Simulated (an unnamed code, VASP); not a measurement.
Timings for CdZnO2: PBE, HSE06 and more

The system is a crystal of composition CdZnO2. A run at the HSE06 level (4 atoms, 4×4×4 k mesh) finished in 2.0 h in VASP, with 1 MPI rank on an AMD EPYC (Zen 5).

Cell: 4 atoms, space group R3m, edges of 5.994 Å, angles of 32.6°, 13.89 Å³ per atom. Single points with forces and stress, computed with VASP 6.6.1. Settings: no spin polarisation.

Method  Basis                    k mesh  Gap (eV)  Pressure (GPa)  Largest force (eV/Å)  Wall time  Hardware                      Notes
PBE     PAW (Cd, O, Zn), 600 eV  6×6×6   0.02      5.8             0.118                 1.8 min    1 MPI rank, AMD EPYC (Zen 5)  also fields on a grid
r²SCAN  PAW (Cd, O, Zn), 660 eV  6×6×6   0.35      1.1             0.074                 9.9 min    1 MPI rank, Intel Xeon        also fields on a grid
HSE06   PAW (Cd, O, Zn), 520 eV  4×4×4   1.39      2.2             0.184                 2.0 h      1 MPI rank, AMD EPYC (Zen 5)

No ratio to PBE is drawn for r²SCAN or HSE06, since the runs differ in hardware or settings. The times of r²SCAN and HSE06 include a first step with PBE, which took 2.7 min and 35 s.

Starting cell: 4 atoms, space group R3m, edges of 6.054 Å, angles of 32.8°, 14.47 Å³ per atom. Relaxation of cell and atoms, computed with the unnamed code. Settings: plane waves to 500 eV with PAW; an 8×8×8 k mesh; no spin polarisation; r²SCAN. Result: relaxed volume 13.89 Å³/atom, gap 0.37 eV.

Each step of the HSE06 run was launched with:
    mpirun -np 1 vasp_std > vasp.out

Each time is the wall time of a single run on a shared host, where other jobs can slow it. The unnamed code was a development build of December 2026. Gaps are read on the k mesh, which can miss the band edges. The results hold for the settings shown, and need not be converged.
